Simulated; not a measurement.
# Timings for Hf32BiO62: PBEsol and HSE06

The system is a supercell of composition Hf32BiO62 with a charge of +1 per cell. A run at the HSE06 level (95 atoms, 1×1×1 shifted k mesh) needed 51 s, on one NVIDIA GB200 GPU and 8 threads of an Arm Neoverse V2. Every run below took under a minute.

Cell: 95 atoms, edges of 10.457, 10.035 and 10.083 Å, angles of 90°, 11.14 Å³ per atom. Single point with forces, populations and analysis of states, run with an electronic-structure code. Settings: plane waves to 420 eV with PAW; a 1×1×1 shifted k mesh; no spin polarisation; symmetry off. HSE06 took 51 s on one NVIDIA GB200 GPU and 8 threads of an Arm Neoverse V2. Result: gap 2.99 eV, largest force 0.279 eV/Å.

Another structure of this composition, at the start: 95 atoms, edges of 10.192, 10.353 and 10.541 Å, angles of 90°, 99.6° and 90°, 11.54 Å³ per atom. Relaxation of the atoms, run with an electronic-structure code. Further output: populations. Settings: plane waves to 420 eV with PAW; a 1×1×1 shifted k mesh; no spin polarisation; symmetry off. PBEsol took 22 s on one NVIDIA GB200 GPU and 8 threads of an Arm Neoverse V2. Result: gap 1.94 eV.

The HSE06 run was launched with `dft run in.yaml --threads 8 --pin off --max-ram 118750MiB --runs-dir r --events-out ev --progress --plain --backend cuda --devices 0, --max-vram 170GiB`.

Times are wall-clock times, each measured once on a shared host, where other jobs can slow it. Other jobs may have used the GPU too. The program was a development build of December 2026, and later builds may differ in speed. Gaps lie between the cell's highest filled and lowest empty level on the k mesh. The results hold for the settings shown, and need not be converged.
